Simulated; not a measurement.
# Timings for Sc2B2: PBE, RPA@PBE and more

Sc2B2 has 4 atoms, and is taken here as neutral and with spin multiplicity 3, which need not be its ground state. A run at the RPA@PBE/def2-TZVP level (152 basis functions) took 8.5 s, on 2 threads of an Arm Neoverse V2, building on an earlier run.

Neighbour distances: Sc–Sc 2.70 Å, Sc–B 2.23 Å, B–B 1.57 Å. Single points, computed with an electronic-structure code. Settings: def2-TZVP (152 functions); unrestricted; no search from other starts; started from an earlier run. Hardware for each run: 2 threads of an Arm Neoverse V2.

| Method | Energy (hartree) | Correlation energy (hartree) | Wall time | Notes |
| --- | --- | --- | --- | --- |
| PBE-D4 | −1570.43496 | – | 6.5 s |  |
| r²SCAN-D4 | −1570.83180 | – | 35 s |  |
| HF | −1568.66374 | – | 25 s |  |
| PBE0-D4 | −1570.47059 | – | 21 s |  |
| ωB97M-V | −1570.78421 | – | 1.8 min |  |
| ωB97X-V | −1570.64812 | – | 82 s |  |
| B2PLYP | −1570.53440 | – | 21 s | 12 frozen orbitals |
| RPA@PBE | −1569.82023 | −1.28573 | 8.5 s | 12 frozen orbitals |

No ratio to PBE-D4 is drawn for the higher levels, because of a start from an earlier run. ⟨S²⟩ of the unrestricted determinant reaches 2.92, against 2.00 for a pure spin state.

The RPA@PBE run was launched with `dft run in.yaml --threads 2 --pin off --events-out ev --progress --plain --max-ram 4352MiB`.

Each time is the wall time of a single run on a host shared with other jobs, which makes it rough. The program was a development build of December 2026, and later builds may differ in speed. Results belong to these settings; their convergence is not shown here.
